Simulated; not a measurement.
# CuAlTe2 at 2 levels of theory: results, times and hardware

The system is a crystal of composition CuAlTe2. A run at the HSE06 level (4 atoms, 4×4×4 k mesh) took 35 s, on 4 threads of an Arm Neoverse V2. Every run below took under a minute.

Cell: 4 atoms, space group R3m, edges of 7.361 Å, angles of 33.8°, 27.57 Å³ per atom. Single points with forces and stress, run with an electronic-structure code. Settings: no spin polarisation. Each one ran with 4 threads of an Arm Neoverse V2.
- r²SCAN (plane waves to 500 eV with PAW; 6×6×6 mesh): 7.4 s; no gap, pressure 0.0 GPa, largest force 0.002 eV/Å
- HSE06 (plane waves to 420 eV with PAW; 4×4×4 mesh; also fields on a grid): 35 s; gap 0.30 eV, pressure 0.4 GPa, largest force 0.228 eV/Å

No ratio is drawn from the two times, since the runs differ in settings.

The HSE06 run was launched with `dft run input.yaml --threads 4 --pin off --max-ram 3686MiB --backend cpu --events-out ev --progress --plain --runs-dir out`.

Times are wall-clock times, each measured once on a host shared with other jobs, which makes it rough. The times of the program are those of a development build of December 2026. Gaps are read on the k mesh, which can miss the band edges. Results belong to these settings; their convergence is not shown here.
